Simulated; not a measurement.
What PBE and B2PLYP cost for CF8S

CF8S (SMILES FC(F)(F)S(F)(F)(F)(F)F) has 10 atoms, and is taken here as neutral and with spin multiplicity 1. A run at the B2PLYP/def2-TZVPP level needed 8.2 s, on 8 threads of an Intel Xeon at 2.7 GHz. Every run below took under ten seconds.

Neighbour distances: S–F 1.57 to 1.58 Å, C–S 1.91 Å, C–F 1.32 Å. Single points, run with an electronic-structure code. Settings: def2-TZVPP. Hardware for each run: 8 threads of an Intel Xeon at 2.7 GHz.

Method     Energy (hartree)  Wall time  Notes
LDA        −1228.67957       2.2 s
PBE-D4     −1234.43209       2.8 s
r²SCAN-D4  −1235.02087       4.6 s
B3LYP-D4   −1235.37851       4.0 s
PBE0-D4    −1234.44494       4.2 s
ωB97M-V    −1235.16338       8.8 s
B2PLYP     −1234.78692       8.2 s      14 frozen orbitals

At the same numerical settings on the same kind of machine, r²SCAN-D4 took about 1.6 times as long as PBE-D4, ωB97M-V about 3.1 times and B2PLYP about 2.9 times.

The B2PLYP run was launched with:
    dft run input.yaml --threads 8 --pin off --max-ram 22528MiB --backend cpu --events-out ev --progress --plain --runs-dir out

Times are wall-clock times, each measured once on a shared host, where other jobs can slow it. The program was a development build of December 2026, and later builds may differ in speed. Unless noted, its times include a search for a lower state from other starts. The results hold for the settings shown, and need not be converged.
